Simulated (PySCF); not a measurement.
# C5H8O2 at 2 levels of theory: results, times and hardware

C5H8O2 (SMILES COC12CC1C2O) has 15 atoms, and is taken here as neutral and with spin multiplicity 1. An NMR calculation at the PBE0/pcSseg-1 level (159 basis functions) needed 17 s in PySCF, on 1 thread of an Arm Neoverse V2. Every run below took under a minute.

Neighbour distances: C–O 1.37 to 1.42 Å, C–C 1.49 to 1.51 Å, O–H 0.97 Å, C–H 1.07 to 1.09 Å. NMR calculations with field gradients, run with PySCF 2.14.0 (with in-house routines). Settings: density fitting. Hardware for each run: 1 thread of an Arm Neoverse V2.

| Method | Basis | Mean C shielding (ppm) | Mean H shielding (ppm) | HOMO–LUMO gap (eV) | Wall time |
| --- | --- | --- | --- | --- | --- |
| KT2 | pcSseg-0 (79 functions) | 146.1 | 30.58 | 6.41 | 8.8 s |
| PBE0 | pcSseg-1 (159 functions) | 142.0 | 29.33 | 8.46 | 17 s |

No cost ratio is given, since the runs differ in settings.

Each time is the wall time of a single run on a host shared with other jobs, which makes it rough. The results hold for the settings shown, and need not be converged.
